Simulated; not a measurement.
# How long does r²SCAN take for MoSb2?

The system is a crystal of composition MoSb2. A relaxation of cell and atoms at the r²SCAN level (3 atoms, 13×13×6 k mesh) took 3.8 min, on 1 thread of an Arm Neoverse V2. Every run below took under five minutes.

Starting cell: 3 atoms, space group P-6m2, edges of 3.705, 3.705 and 7.224 Å, angles of 90°, 90° and 120°, 28.62 Å³ per atom. Relaxation of cell and atoms, computed with an electronic-structure code. Settings: plane waves to 500 eV with PAW; a 13×13×6 k mesh; no spin polarisation. r²SCAN took 3.8 min on 1 thread of an Arm Neoverse V2. Result: relaxed volume 24.50 Å³/atom, gap 0.08 eV.

Starting cell: 3 atoms, space group P-6m2, edges of 3.237, 3.237 and 17.861 Å, angles of 90°, 90° and 120°, 54.03 Å³ per atom. Relaxation of cell and atoms, computed with an electronic-structure code. Settings: plane waves to 420 eV with PAW; an 18×18×4 k mesh; no spin polarisation. PBEsol took 3.1 min on 1 thread of an Intel Xeon Platinum 8375C (Ice Lake). Result: relaxed volume 52.91 Å³/atom, no gap.

The r²SCAN run was launched with `dft run input.yaml --threads 1 --pin off --max-ram 3072MiB --backend cpu --events-out ev --progress --plain --runs-dir out`.

Each time is the wall time of a single run on a host shared with other jobs, which makes it rough. The program was a development build of December 2026, and later builds may differ in speed. Gaps are read on the k mesh, which can miss the band edges. Results belong to these settings; their convergence is not shown here.
